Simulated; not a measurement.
How long does CCSD(T) take for SnH4S4?

SnH4S4 has 9 atoms, and is taken here with a charge of +1 and with spin multiplicity 2. A run at the CCSD(T)/def2-TZVPP level (274 basis functions) finished in 44 s, on one NVIDIA H100 GPU and 2 threads of an AMD EPYC 7R13 (Zen 3).

Neighbour distances: Sn–S 2.39 to 2.40 Å, S–H 1.34 Å. Single points, run with an electronic-structure code. Settings: unrestricted; core potential. Each run used one NVIDIA H100 GPU and 2 threads of an AMD EPYC 7R13 (Zen 3).

Method     Basis                       Energy (hartree)  Correlation energy (hartree)  Wall time  Notes
PBE-D4     def2-TZVPP (274 functions)  −1808.65166       –                             24 s
r²SCAN-D4  def2-TZVPP (274 functions)  −1809.29756       –                             19 s
B3LYP-D4   def2-TZVPP (274 functions)  −1809.47209       –                             35 s
PBE0-D4    def2-TZVPP (274 functions)  −1808.76953       –                             34 s
ωB97M-V    def2-TZVPP (274 functions)  −1809.15097       –                             33 s
B2PLYP     def2-TZVPP (274 functions)  −1808.57630       –                             39 s       24 frozen orbitals
MP2        def2-QZVPP (482 functions)  −1806.96877       −1.26512                      23 s       24 frozen orbitals
CCSD(T)    def2-TZVPP (274 functions)  −1806.75933       −1.10303                      44 s       24 frozen orbitals

No ratio to PBE-D4/def2-TZVPP is drawn for the higher levels, because of different settings or searches for a lower state.

The CCSD(T)/def2-TZVPP run was launched with:
    dft run in.yaml --threads 2 --pin off --events-out ev --progress --plain --max-ram 32768MiB --backend cuda --devices 0, --max-vram 18GiB

Times are wall-clock times, each measured once on a shared host, where other jobs can slow it. Other jobs may have used the GPU too. The program was a development build of December 2026, and later builds may differ in speed. Unless noted, its times include a search for a lower state from other starts. The results hold for the settings shown, and need not be converged.
